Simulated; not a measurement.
# How long does PBE0 take for Al5Sb4H16?

Al5Sb4H16 has 25 atoms, and is taken here with a charge of −1 and with spin multiplicity 3, which need not be its ground state. A run at the PBE0-D4/def2-TZVP level (481 basis functions) took 13 s, on one NVIDIA H100 GPU and 2 threads of an AMD EPYC 7R13 (Zen 3). Every run below took under a minute.

Neighbour distances: Al–Sb 2.69 to 2.73 Å, Sb–H 1.70 to 1.71 Å, Al–H 1.60 Å. Single points, run with an electronic-structure code. Settings: def2-TZVP (481 functions); unrestricted; no search from other starts; density fitting; core potential. Hardware for each run: one NVIDIA H100 GPU and 2 threads of an AMD EPYC 7R13 (Zen 3).
- PBE-D4 (started from an earlier run): 12 s; energy −2182.18109 hartree
- PBE0-D4: 13 s; energy −2182.35303 hartree

No cost ratio is given, since the runs differ in settings. The highest filled level lies above zero in at least one run, where the extra charge is then held only by the finite basis.

The PBE0-D4 run was launched with `dft run in.yaml --threads 2 --pin off --events-out ev --progress --plain --max-ram 31744MiB --backend cuda --devices 0, --max-vram 18GiB`.

Each time is the wall time of a single run on a shared host, where other jobs can slow it. Other jobs may have used the GPU too. The program was a development build of December 2026, and later builds may differ in speed. The results hold for the settings shown, and need not be converged.
